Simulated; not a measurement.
# CH6MgS: results and run times by method

CH6MgS has 9 atoms, and is taken here as neutral and with spin multiplicity 1. A run at the CCSD(T)/def2-TZVPP level (189 basis functions) took 21 s, on 2 threads of an Intel Xeon 6975P-C (Granite Rapids). Every run below took under a minute.

Neighbour distances include: Mg–S 2.31 Å, Mg–C 2.07 Å, S–H 1.34 Å, C–H 1.09 Å. No bond of normal length joins CH4MgS and H2, which come within 2.56 Å. Single points, run with an electronic-structure code. Each one ran with 2 threads of an Intel Xeon 6975P-C (Granite Rapids).

| Method | Basis | Energy (hartree) | Correlation energy (hartree) | HOMO–LUMO gap (eV) | Wall time | Notes |
| --- | --- | --- | --- | --- | --- | --- |
| BLYP-D4 | def2-TZVPP (189 functions) | −640.00465 | – | – | 1.1 s |  |
| PBE-D4 | def2-TZVPP (189 functions) | −639.66303 | – | – | 1.1 s |  |
| B97M-V | def2-TZVPP (189 functions) | −639.87899 | – | – | 4.0 s |  |
| r²SCAN-D4 | def2-TZVPP (189 functions) | −639.94217 | – | – | 1.9 s |  |
| HF | STO-3G (29 functions) | −631.17116 | – | – | 0.10 s |  |
| B3LYP-D4 | def2-TZVPP (189 functions) | −640.08200 | – | – | 1.3 s |  |
| PBE0-D4 | def2-TZVPP (189 functions) | −639.72516 | – | 6.23 | 1.4 s |  |
| ωB97M-V | def2-TZVPP (189 functions) | −639.94807 | – | – | 3.8 s |  |
| PBE-QIDH | def2-TZVPP (189 functions) | −639.59836 | – | – | 2.5 s | 7 frozen orbitals |
| MP2 | def2-QZVPP (370 functions) | −639.22552 | −0.66845 | – | 9.0 s | 7 frozen orbitals |
| RPA@PBE | def2-TZVPP (189 functions) | −639.51896 | −1.01458 | – | 3.3 s | 7 frozen orbitals |
| CCSD(T) | def2-TZVPP (189 functions) | −639.19950 | −0.66536 | – | 21 s | 7 frozen orbitals |

At the same numerical settings on the same kind of machine, PBE-QIDH/def2-TZVPP took about 2.3 times as long as PBE-D4/def2-TZVPP, RPA@PBE/def2-TZVPP about 3.1 times and CCSD(T)/def2-TZVPP about 20 times. No ratio to PBE-D4/def2-TZVPP is drawn for MP2/def2-QZVPP, since the runs differ in settings.

The CCSD(T)/def2-TZVPP run was launched with `dft run in.yaml --threads 2 --pin off --events-out ev --progress --plain --max-ram 4352MiB`.

Each time is the wall time of a single run on a shared host, where other jobs can slow it. The program was a development build of December 2026, and later builds may differ in speed. Unless noted, its times include a search for a lower state from other starts. Results belong to these settings; their convergence is not shown here.
